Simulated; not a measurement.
# What PBE and CCSD(T) cost for BSnH5O

BSnH5O has 8 atoms, and is taken here as neutral and with spin multiplicity 1. A run at the CCSD(T)/def2-TZVPP level (182 basis functions) finished in 74 s, on 2 threads of an Arm Neoverse V1.

Neighbour distances include: B–Sn 2.31 Å, B–O 1.36 Å, Sn–H 1.77 Å, O–H 0.96 Å. No bond of normal length joins BSnH3O and H2, which come within 2.33 Å. Single points, run with an electronic-structure code. Settings: def2-TZVPP (182 functions); core potential. Each one ran with 2 threads of an Arm Neoverse V1.

| Method | Energy (hartree) | Correlation energy (hartree) | HOMO–LUMO gap (eV) | Wall time | Notes |
| --- | --- | --- | --- | --- | --- |
| PBE-D4 | −317.26821 | – | – | 2.0 s |  |
| r²SCAN-D4 | −317.41871 | – | – | 3.9 s |  |
| B3LYP-D4 | −317.49419 | – | – | 2.9 s |  |
| PBE0-D4 | −317.28317 | – | 4.10 | 2.7 s |  |
| ωB97M-V | −317.29711 | – | – | 9.5 s |  |
| CCSD(T) | −316.55214 | −0.73137 | – | 74 s | 6 frozen orbitals |

On like hardware and at like settings, r²SCAN-D4 took about 1.9 times as long as PBE-D4, ωB97M-V about 4.7 times and CCSD(T) about 37 times.

The CCSD(T) run was launched with `dft run in.yaml --threads 2 --pin off --events-out ev --progress --plain --max-ram 4352MiB`.

Each time is the wall time of a single run on a shared host, where other jobs can slow it. The program was a development build of December 2026, and later builds may differ in speed. Unless noted, its times include a search for a lower state from other starts. Results belong to these settings; their convergence is not shown here.
